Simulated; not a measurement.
# What PBE and RPA@PBE cost for Rb8Cl8

Rb8Cl8 has 16 atoms, and is taken here as neutral and with spin multiplicity 1. A run at the RPA@PBE/def2-SVP level (336 basis functions) finished in 33 s, on 4 threads of an Intel Xeon at 2.6 GHz, building on an earlier run. Every run below took under a minute.

Neighbour distances: Rb–Rb 4.42 to 4.52 Å, Rb–Cl 3.04 to 3.25 Å. Single points, computed with an electronic-structure code. Settings: no search from other starts. Each one ran with 4 threads of an Intel Xeon at 2.6 GHz.

| Method | Basis | Energy (hartree) | Correlation energy (hartree) | HOMO–LUMO gap (eV) | Dipole (D) | Wall time | Notes |
| --- | --- | --- | --- | --- | --- | --- | --- |
| PBE-D4 | def2-SVP (336 functions) | −3872.72141 | – | 3.15 | 0.05 | 15 s | core potential; started from an earlier run; also forces |
| r²SCAN-D4 | def2-SVP (336 functions) | −3874.16691 | – | 4.02 | – | 30 s | core potential; started from an earlier run |
| HF | STO-3G (248 functions) | −26899.33004 | – | 12.95 | – | 13 s |  |
| PBE0-D4 | def2-SVP (336 functions) | −3873.05046 | – | 4.93 | 0.05 | 27 s | core potential; started from an earlier run; also forces |
| MP2 | def2-SVP (336 functions) | −3867.86362 | −1.52719 | – | – | 20 s | 40 frozen orbitals; core potential; started from an earlier run |
| RPA@PBE | def2-SVP (336 functions) | −3868.70625 | −2.44719 | – | – | 33 s | 40 frozen orbitals; core potential; started from an earlier run |

No ratio to PBE-D4/def2-SVP is drawn for the higher levels, because of different settings or a start from an earlier run.

The RPA@PBE/def2-SVP run was launched with `dft run in.yaml --threads 4 --pin off --events-out ev --progress --plain --max-ram 6963MiB`.

Each time is the wall time of a single run on a host shared with other jobs, which makes it rough. The program was a development build of December 2026, and later builds may differ in speed. Results belong to these settings; their convergence is not shown here.
